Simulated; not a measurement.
# What r²SCAN and PBE0 cost for AlH4OCl

AlH4OCl has 7 atoms, and is taken here as neutral and with spin multiplicity 1. A geometry optimisation at the PBE0-D4/def2-SVP level (70 basis functions) took 45 s, on 1 thread of an Arm Neoverse V1. Every run below took under five minutes.

Neighbour distances at the start: Al–O 1.76 Å, Cl–H 1.33 Å, Al–H 1.58 to 1.59 Å, O–H 0.96 Å. No bond of normal length joins AlH3O and HCl, which come within 2.20 Å. Geometry optimisation, computed with an electronic-structure code. Settings: def2-SVP (70 functions). PBE0-D4 took 45 s on 1 thread of an Arm Neoverse V1. Result: energy −779.71395 hartree, dipole 4.51 D.

Neighbour distances at the start: Al–O 1.76 Å, Cl–H 1.34 Å, Al–H 1.58 to 1.59 Å, O–H 0.97 Å. No bond of normal length joins AlH3O and HCl, which come within 2.20 Å. Geometry optimisation, computed with an electronic-structure code. Settings: 6-31G* (61 functions). r²SCAN-D4 took 67 s on 1 thread of an Arm Neoverse V1. Result: energy −780.20078 hartree, dipole 4.74 D.

The PBE0-D4/def2-SVP run was launched with `dft run input.yaml --threads 1 --pin off --max-ram 2048MiB --backend cpu --events-out ev --progress --plain --runs-dir out`.

Times are wall-clock times, each measured once on a host shared with other jobs, which makes it rough. The times of the program are those of a development build of December 2026. Unless noted, its times include a search for a lower state from other starts. Results belong to these settings; their convergence is not shown here.
